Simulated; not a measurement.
# C2H3GeN: results and run times by method

C2H3GeN (SMILES [CH2]1[CH]2[N]=[Ge]12) has 7 atoms, and is taken here as neutral and with spin multiplicity 1. A run at the CCSD(T)/def2-TZVP level (159 basis functions) took 36 s, on 2 threads of an Arm Neoverse V2. Every run below took under a minute.

Neighbour distances include: Ge–N 1.88 Å, Ge–C 2.10 to 2.21 Å, C–N 1.31 Å, C–C 1.47 Å. Single points, computed with an electronic-structure code. Hardware for each run: 2 threads of an Arm Neoverse V2.
- PBE0 (def2-TZVPD, 192 functions; also forces): 4.5 s; energy −2209.34487 hartree, HOMO–LUMO gap 4.47 eV, dipole 2.35 D
- CCSD(T) (def2-TZVP, 159 functions; 12 frozen orbitals): 36 s; energy −2208.07840 hartree, correlation energy −0.79787 hartree

No cost ratio is given, since the runs differ in settings.

Another geometry was used too. Neighbour distances include: Ge–N 1.83 Å, Ge–C 2.14 to 2.21 Å, C–N 1.31 Å, C–C 1.44 Å. Single point, computed with an electronic-structure code. Settings: def2-SVP (89 functions); no search from other starts. r²SCAN-D4 took 1.3 s on 2 threads of an Arm Neoverse V2. Result: energy −2209.26457 hartree.

The CCSD(T)/def2-TZVP run was launched with `dft run input.yaml --threads 2 --pin off --max-ram 4350MiB --events-out events.jsonl --progress --plain --runs-dir runs`.

Each time is the wall time of a single run on a shared host, where other jobs can slow it. The program was a development build of December 2026, and later builds may differ in speed. Unless noted, its times include a search for a lower state from other starts. Results belong to these settings; their convergence is not shown here.
